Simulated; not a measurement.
# The cost of calculations on CHClLi

CHClLi has 4 atoms, and is taken here with a charge of +1 and with spin multiplicity 1. A run at the CCSD(T)/def2-TZVPP level (106 basis functions) finished in 2.5 s, on 2 threads of an Arm Neoverse V2. Every run below took under ten seconds.

Neighbour distances: C–Cl 1.63 Å, Li–C 2.10 Å, C–H 1.10 Å. Single points, computed with an electronic-structure code. Settings: def2-TZVPP (106 functions). Hardware for each run: 2 threads of an Arm Neoverse V2.

| Method | Energy (hartree) | Correlation energy (hartree) | HOMO–LUMO gap (eV) | Wall time | Notes |
| --- | --- | --- | --- | --- | --- |
| PBE-D4 | −505.87698 | – | – | 0.65 s |  |
| r²SCAN-D4 | −506.07718 | – | – | 1.6 s |  |
| B3LYP-D4 | −506.16415 | – | – | 0.90 s |  |
| PBE0-D4 | −505.91854 | – | 4.24 | 0.75 s |  |
| ωB97M-V | −506.09346 | – | – | 3.0 s |  |
| CCSD(T) | −505.55173 | −0.41132 | – | 2.5 s | 6 frozen orbitals |

On like hardware and at like settings, ωB97M-V took about 1.8 times as long as r²SCAN-D4, and CCSD(T) about 1.5 times. No ratio to r²SCAN-D4 is drawn for B3LYP-D4 or PBE0-D4, because of a very short run.

The CCSD(T) run was launched with `dft run in.yaml --threads 2 --pin off --events-out ev --progress --plain --max-ram 4352MiB`.

Times are wall-clock times, each measured once on a shared host, where other jobs can slow it. The program was a development build of December 2026, and later builds may differ in speed. Unless noted, its times include a search for a lower state from other starts. Results belong to these settings; their convergence is not shown here.
